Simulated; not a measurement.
Timings for MoPbO4: PBE, HSE06 and more

The system is a crystal of composition MoPbO4. A run at the HSE06 level (12 atoms, 4×4×4 k mesh) needed 2.7 min, on one NVIDIA H100 GPU and 2 threads of an AMD EPYC 7R13 (Zen 3).

Cell: 12 atoms, space group I4_1/a, edges of 5.427, 5.427 and 7.108 Å, angles of 67.6°, 67.6° and 90°, 14.68 Å³ per atom. Single points with forces, stress and bands on a path, computed with an electronic-structure code. Settings: no spin polarisation. Hardware for each run: one NVIDIA H100 GPU and 2 threads of an AMD EPYC 7R13 (Zen 3).

Method  Basis        k mesh  Gap (eV)  Pressure (GPa)  Largest force (eV/Å)  Wall time  Notes
PBE     PAW, 420 eV  6×6×6   2.65      5.3             0.278                 53 s       also fields on a grid
r²SCAN  PAW, 500 eV  6×6×6   2.92      1.3             0.050                 14 s
HSE06   PAW, 420 eV  4×4×4   3.69      −0.4            0.737                 2.7 min
PBE0    PAW, 420 eV  4×4×4   4.40      −0.5            0.740                 2.4 min

No ratio to PBE is drawn for r²SCAN, HSE06 or PBE0, since the runs differ in settings.

Starting cell: 12 atoms, space group I4_1/a, edges of 7.148 Å, angles of 135.2°, 135.2° and 65.3°, 14.91 Å³ per atom. Relaxations of cell and atoms, computed with an electronic-structure code. Settings: a 6×6×6 k mesh; no spin polarisation. Each run used 8 threads of an AMD EPYC 7R43 (Zen 3).

Method  Basis                         Relaxed volume (Å³/atom)  Gap (eV)  Wall time  Notes
PBEsol  PAW (an earlier set), 420 eV  14.71                     2.62      33 s       also fields on a grid
r²SCAN  PAW (an earlier set), 500 eV  14.96                     3.05      39 s

No cost ratio is given, since the runs differ in settings.

The r²SCAN (relaxation) run was launched with:
    dft run input.yaml --threads 8 --pin off --max-ram 22528MiB --backend cpu --events-out ev --progress --plain --runs-dir out

Times are wall-clock times, each measured once on a host shared with other jobs, which makes it rough. Other jobs may have used the GPU too. The program was a development build of December 2026, and later builds may differ in speed. Gaps are read on the k mesh, which can miss the band edges. Results belong to these settings; their convergence is not shown here.
